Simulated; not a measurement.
# The cost of calculations on C7H6O2

C7H6O2 (SMILES O=C(O)C1=CC2C3C1C23) has 15 atoms, and is taken here as neutral and with spin multiplicity 1. A run at the r²SCAN-D4/def2-SVP level (156 basis functions) took 2.2 s, on 4 threads of an Arm Neoverse V1. Every run below took under ten seconds.

Neighbour distances: C–O 1.21 to 1.35 Å, C–C 1.34 to 1.52 Å, O–H 0.97 Å, C–H 1.07 to 1.08 Å. Single points, computed with an electronic-structure code. Each one ran with 4 threads of an Arm Neoverse V1.

| Method | Basis | Energy (hartree) | Wall time | Notes |
| --- | --- | --- | --- | --- |
| r²SCAN-D4 | def2-SVP (156 functions) | −420.17729 | 2.2 s | no search from other starts |
| HF | STO-3G (51 functions) | −412.86976 | 0.24 s |  |

No ratio is drawn from the two times, since the runs differ in settings.

The r²SCAN-D4/def2-SVP run was launched with `dft run input.yaml --threads 4 --pin off --max-ram 8700MiB --events-out events.jsonl --progress --plain --runs-dir runs`.

Each time is the wall time of a single run on a host shared with other jobs, which makes it rough. The times of the program are those of a development build of December 2026. Unless noted, its times include a search for a lower state from other starts. Results belong to these settings; their convergence is not shown here.
